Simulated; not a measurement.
# The cost of calculations on KCaNb2O6F

The system is a periodic cell of composition KCaNb2O6F. A run at the r²SCAN level (22 atoms, 4×4×4 k mesh) needed 1.9 min, on 1 thread of an Intel Xeon Platinum 8488C (Sapphire Rapids). Every run below took under five minutes.

Cell: 22 atoms, space group Imma, edges of 7.592 Å, angles of 120.9°, 119.5° and 89.7°, 14.02 Å³ per atom. Single points with forces, stress, populations and field gradients, run with an electronic-structure code. Settings: a 4×4×4 k mesh; no spin polarisation. Hardware for each run: 1 thread of an Intel Xeon Platinum 8488C (Sapphire Rapids).

| Method | Basis | Gap (eV) | Pressure (GPa) | Largest force (eV/Å) | Wall time | Notes |
| --- | --- | --- | --- | --- | --- | --- |
| PBE | PAW, 420 eV | 2.87 | −4.0 | 0.434 | 57 s |  |
| r²SCAN | PAW, 500 eV | 3.23 | −7.6 | 0.527 | 1.9 min | also fields on a grid |

No ratio is drawn from the two times, since the runs differ in settings.

The r²SCAN run was launched with `dft run input.yaml --threads 1 --pin off --max-ram 2560MiB --backend cpu --events-out ev --progress --plain --runs-dir out`.

Each time is the wall time of a single run on a host shared with other jobs, which makes it rough. The program was a development build of December 2026, and later builds may differ in speed. Gaps are read on the k mesh, which can miss the band edges. The results hold for the settings shown, and need not be converged.
